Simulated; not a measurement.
# What HF and r²SCAN cost for C7H4N2O

C7H4N2O (SMILES N#Cc1cc(C=O)ccn1) has 14 atoms, and is taken here as neutral and with spin multiplicity 1. A run at the r²SCAN-D4/def2-SVP level (160 basis functions) needed 5.4 s, on 2 threads of an Arm Neoverse V1. Every run below took under ten seconds.

Neighbour distances: C–O 1.20 Å, C–N 1.14 to 1.33 Å, C–C 1.39 to 1.48 Å, C–H 1.08 to 1.11 Å. Single points, run with an electronic-structure code. Hardware for each run: 2 threads of an Arm Neoverse V1.
- r²SCAN-D4 (def2-SVP, 160 functions; no search from other starts): 5.4 s; energy −453.25397 hartree, HOMO–LUMO gap 3.21 eV
- HF (STO-3G, 54 functions): 0.48 s; energy −445.40830 hartree

No cost ratio is given, since the runs differ in settings.

The r²SCAN-D4/def2-SVP run was launched with `dft run input.yaml --threads 2 --pin off --max-ram 5220MiB --events-out events.jsonl --progress --plain --runs-dir runs`.

Times are wall-clock times, each measured once on a host shared with other jobs, which makes it rough. The program was a development build of December 2026, and later builds may differ in speed. Unless noted, its times include a search for a lower state from other starts. Results belong to these settings; their convergence is not shown here.
